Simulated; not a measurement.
Cu2Al: results and run times by method

The system is a crystal of composition Cu2Al. A run at the r²SCAN level (6 atoms, 12×12×10 k mesh) finished in 66 s, on 4 threads of an Intel Xeon Platinum 8488C (Sapphire Rapids). Every run below took under five minutes.

Cell: 6 atoms, space group P-62m, edges of 4.645, 4.645 and 4.149 Å, angles of 90°, 90° and 120°, 12.92 Å³ per atom. Single points with forces and stress, run with an electronic-structure code. Settings: no spin polarisation. Each run used 4 threads of an Intel Xeon Platinum 8488C (Sapphire Rapids).

Method  Basis        k mesh    Gap (eV)  Pressure (GPa)  Largest force (eV/Å)  Wall time  Notes
PBE     PAW, 420 eV  6×6×4     none      −0.2            0.070                 2.1 s
r²SCAN  PAW, 500 eV  12×12×10  none      −4.7            0.016                 66 s       also bands on a path, DOS, Bader charges, populations and fields on a grid

No ratio is drawn from the two times, since the runs differ in settings.

The r²SCAN run was launched with:
    dft run input.yaml --threads 4 --pin off --max-ram 8192MiB --backend cpu --events-out ev --progress --plain --runs-dir out

Times are wall-clock times, each measured once on a host shared with other jobs, which makes it rough. The times of the program are those of a development build of December 2026. Results belong to these settings; their convergence is not shown here.
